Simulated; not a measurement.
What r²SCAN and CCSD(T) cost for C5H5FSe

C5H5FSe (SMILES Cc1c[se]c(F)c1) has 12 atoms, and is taken here as neutral and with spin multiplicity 1. A run at the CCSD(T)/def2-SVP level (141 basis functions) needed 19 s, on 2 threads of an Intel Xeon 6975P-C (Granite Rapids). Every run below took under a minute.

Neighbour distances: C–Se 1.88 to 1.89 Å, C–F 1.33 Å, C–C 1.37 to 1.50 Å, C–H 1.10 to 1.11 Å. Single points, run with an electronic-structure code. Each run used 2 threads of an Intel Xeon 6975P-C (Granite Rapids).

Method   Basis                       Energy (hartree)  Correlation energy (hartree)  Wall time  Notes
MP2      def2-TZVPP (304 functions)  −2692.92987       −1.32761                      11 s       15 frozen orbitals
CCSD(T)  def2-SVP (141 functions)    −2692.12645       −1.16026                      19 s       15 frozen orbitals

No ratio is drawn from the two times, since the runs differ in settings.

Another geometry was used too. Neighbour distances: C–Se 1.86 Å, C–F 1.34 Å, C–C 1.35 to 1.49 Å, C–H 1.07 to 1.09 Å. Single point, run with an electronic-structure code. Settings: def2-SVP (141 functions); no search from other starts. r²SCAN-D4 took 1.7 s on 2 threads of an Intel Xeon 6975P-C (Granite Rapids). Result: energy −2694.23622 hartree, HOMO–LUMO gap 4.59 eV.

The CCSD(T)/def2-SVP run was launched with:
    dft run input.yaml --threads 2 --pin off --max-ram 5220MiB --events-out events.jsonl --progress --plain --runs-dir runs

Each time is the wall time of a single run on a host shared with other jobs, which makes it rough. The times of the program are those of a development build of December 2026. Unless noted, its times include a search for a lower state from other starts. Results belong to these settings; their convergence is not shown here.
